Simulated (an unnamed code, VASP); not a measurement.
Timings for Si24O47Cl: PBE, HSE06 and more

The system is a supercell of composition Si24O47Cl with a charge of +1 per cell. A run at the HSE06 level (72 atoms, 1×1×1 shifted k mesh) took 21 s in the unnamed code, on one NVIDIA H100 GPU and 4 threads of an AMD EPYC 7R13 (Zen 3).

Cell: 72 atoms, edges of 9.902, 9.902 and 10.886 Å, angles of 90°, 90° and 120°, 12.84 Å³ per atom. Single points with forces, populations and analysis of states, run with the unnamed code. Settings: a 1×1×1 shifted k mesh; no spin polarisation; symmetry off. Hardware for each run: one NVIDIA H100 GPU and 4 threads of an AMD EPYC 7R13 (Zen 3).

Method  Basis        Gap (eV)  Largest force (eV/Å)  Wall time
LDA     PAW, 420 eV  6.12      0.301                 2.4 s
PBE     PAW, 420 eV  6.28      0.121                 2.5 s
r²SCAN  PAW, 500 eV  7.03      0.260                 8.5 s
HSE06   PAW, 420 eV  8.21      0.356                 21 s
PBE0    PAW, 420 eV  8.98      0.366                 16 s

No ratio to PBE is drawn for r²SCAN, HSE06 or PBE0, because of different settings or a GPU on a shared host. The gap is 1.93 eV wider with HSE06 than with PBE.

Another structure of this composition: 72 atoms, edges of 10.042, 10.042 and 11.019 Å, angles of 90°, 90° and 120°, 13.36 Å³ per atom. Single points with forces and stress, run with VASP 6.6.1. Settings: a 1×1×1 k mesh; no spin polarisation.

Method  Basis                    Largest force (eV/Å)  Hardware                                              Notes
PBE     PAW (Cl, O, Si), 520 eV  0.057                 1 MPI rank, AMD EPYC (Zen 5)
r²SCAN  PAW (Cl, O, Si), 580 eV  0.360                 1 MPI rank, AMD EPYC (Zen 5)
HSE06   PAW (Cl, O, Si), 520 eV  0.461                 1 × NVIDIA H100 + 4 MPI ranks, AMD EPYC 7R13 (Zen 3)  PRECFOCK = Fast

The HSE06 (unnamed code) run was launched with:
    dft run in.yaml --threads 4 --pin off --max-ram 61750MiB --runs-dir r --events-out ev --progress --plain --backend cuda --devices 0, --max-vram 37GiB

Each time is the wall time of a single run on a shared host, where other jobs can slow it. Other jobs may have used the GPU too. The unnamed code was a development build of December 2026, and later builds may differ in speed. Gaps lie between the cell's highest filled and lowest empty level on the k mesh. The 1×1×1 mesh is coarse, and a denser one would cost more. Results belong to these settings; their convergence is not shown here.
